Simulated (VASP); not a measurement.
# How long does HSE06 take for AcI2?

The system is a crystal of composition AcI2. A run at the HSE06 level (3 atoms, 6×6×6 k mesh) needed 34 min in VASP, with 4 MPI ranks on an Intel Xeon Platinum 8375C (Ice Lake).

Cell: 3 atoms, space group Fm-3m, edges of 5.671 Å, angles of 60°, 42.99 Å³ per atom. Single points, computed with VASP 6.6.1. Settings: no spin polarisation.

| Method | Basis | k mesh | Gap (eV) | Pressure (GPa) | Wall time | Hardware | Notes |
| --- | --- | --- | --- | --- | --- | --- | --- |
| PBE | PAW (Ac, I), 520 eV | 8×8×8 | none | 0.0 | 42 s | 1 MPI rank, Intel Xeon 6975P-C (Granite Rapids) |  |
| r²SCAN | PAW (Ac, I), 800 eV | 8×8×8 | none | 0.0 | 11 min | 1 MPI rank, Intel Xeon | also fields on a grid |
| HSE06 | PAW (Ac, I), 400 eV | 6×6×6 | none | −0.5 | 34 min | 4 MPI ranks, Intel Xeon Platinum 8375C (Ice Lake) |  |

No ratio to PBE is drawn for r²SCAN or HSE06, since the runs differ in hardware and settings. The times of r²SCAN and HSE06 include a first step with PBE, which took 2.3 min and 13 s. A busy host probably lengthened the run of PBE.

Each step of the HSE06 run was launched with `mpirun -np 4 vasp_std > vasp.out`.

Times are wall-clock times, each measured once on a shared host, where other jobs can slow it. The results hold for the settings shown, and need not be converged.
